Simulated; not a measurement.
# What PBE and r²SCAN cost for Be2ZnTe3

The system is a crystal of composition Be2ZnTe3. A run at the r²SCAN level (6 atoms, 8×8×8 k mesh) finished in 67 s, on 1 thread of an AMD EPYC 7R43 (Zen 3).

Cell: 6 atoms, space group Imm2, edges of 7.138 Å, angles of 146.5°, 60.1° and 131.6°, 24.79 Å³ per atom. Single points, computed with an electronic-structure code. Settings: an 8×8×8 k mesh; no spin polarisation. Each one ran with 1 thread of an AMD EPYC 7R43 (Zen 3).

| Method | Basis | Gap (eV) | Pressure (GPa) | Largest force (eV/Å) | Wall time | Notes |
| --- | --- | --- | --- | --- | --- | --- |
| PBE | PAW, 420 eV | 1.96 | – | – | 49 s | started from an earlier run; also analysis of states |
| r²SCAN | PAW, 500 eV | 2.31 | −0.7 | 0.161 | 67 s | also forces and stress |

No ratio is drawn from the two times, since the runs differ in settings.

The r²SCAN run was launched with `dft run input.yaml --threads 1 --pin off --max-ram 2560MiB --backend cpu --events-out ev --progress --plain --runs-dir out`.

Each time is the wall time of a single run on a host shared with other jobs, which makes it rough. The times of the program are those of a development build of December 2026. Gaps are read on the k mesh, which can miss the band edges. Results belong to these settings; their convergence is not shown here.
